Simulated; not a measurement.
C2H6F2SSi at 3 levels of theory: results, times and hardware

C2H6F2SSi (SMILES CSC[SiH](F)F) has 12 atoms, and is taken here as neutral and with spin multiplicity 1. A run at the CCSD(T)/def2-SVP level (122 basis functions) needed 28 s, on 2 threads of an Intel Xeon at 2.7 GHz. Every run below took under a minute.

Neighbour distances include: Si–F 1.62 Å, C–S 1.81 to 1.83 Å, Si–C 1.86 Å, Si–H 1.48 Å. Single points, computed with an electronic-structure code. Each one ran with 2 threads of an Intel Xeon at 2.7 GHz.

Method   Basis                       Energy (hartree)  Correlation energy (hartree)  Wall time  Notes
MP2      def2-TZVPP (292 functions)  −966.00467        −1.14487                      17 s       14 frozen orbitals
CCSD(T)  def2-SVP (122 functions)    −965.21826        −0.95737                      28 s       14 frozen orbitals

No cost ratio is given, since the runs differ in settings.

Another geometry was used too. Neighbour distances include: Si–F 1.59 to 1.60 Å, C–S 1.81 to 1.84 Å, Si–C 1.89 Å, Si–H 1.44 Å. Single point, computed with an electronic-structure code. Settings: def2-SVP (122 functions); no search from other starts. r²SCAN-D4 took 3.3 s on 2 threads of an Intel Xeon at 2.7 GHz. Result: energy −966.69850 hartree.

The CCSD(T)/def2-SVP run was launched with:
    dft run input.yaml --threads 2 --pin off --max-ram 4350MiB --events-out events.jsonl --progress --plain --runs-dir runs

Times are wall-clock times, each measured once on a host shared with other jobs, which makes it rough. The program was a development build of December 2026, and later builds may differ in speed. Unless noted, its times include a search for a lower state from other starts. The results hold for the settings shown, and need not be converged.
